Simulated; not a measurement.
C27H14N2S8: results and run times by method

C27H14N2S8 (SMILES CN(C)c1cc2sc(-c3cc4sc(-c5cc6sc(-c7cc8sc(C#N)cc8s7)cc6s5)cc4s3)cc2s1) has 51 atoms, and is taken here as neutral and with spin multiplicity 3, which need not be its ground state. A run at the PBE0-D4/def2-SVP level (620 basis functions) finished in 15 s, on one NVIDIA H100 GPU and 2 threads of an AMD EPYC 7R13 (Zen 3).

Neighbour distances: C–S 1.73 to 1.77 Å, C–N 1.17 to 1.45 Å, C–C 1.39 to 1.44 Å, C–H 1.09 to 1.11 Å. Single points, run with an electronic-structure code. Settings: def2-SVP (620 functions); unrestricted; no search from other starts; density fitting. Each run used one NVIDIA H100 GPU and 2 threads of an AMD EPYC 7R13 (Zen 3).

Method   Energy (hartree)  Wall time  Notes
PBE-D4   −4327.80868       9.0 s      started from an earlier run
PBE0-D4  −4328.09512       15 s

No cost ratio is given, since the runs differ in settings.

The PBE0-D4 run was launched with:
    dft run in.yaml --threads 2 --pin off --events-out ev --progress --plain --max-ram 32768MiB --backend cuda --devices 0, --max-vram 18GiB

Times are wall-clock times, each measured once on a shared host, where other jobs can slow it. Other jobs may have used the GPU too. The times of the program are those of a development build of December 2026. The results hold for the settings shown, and need not be converged.
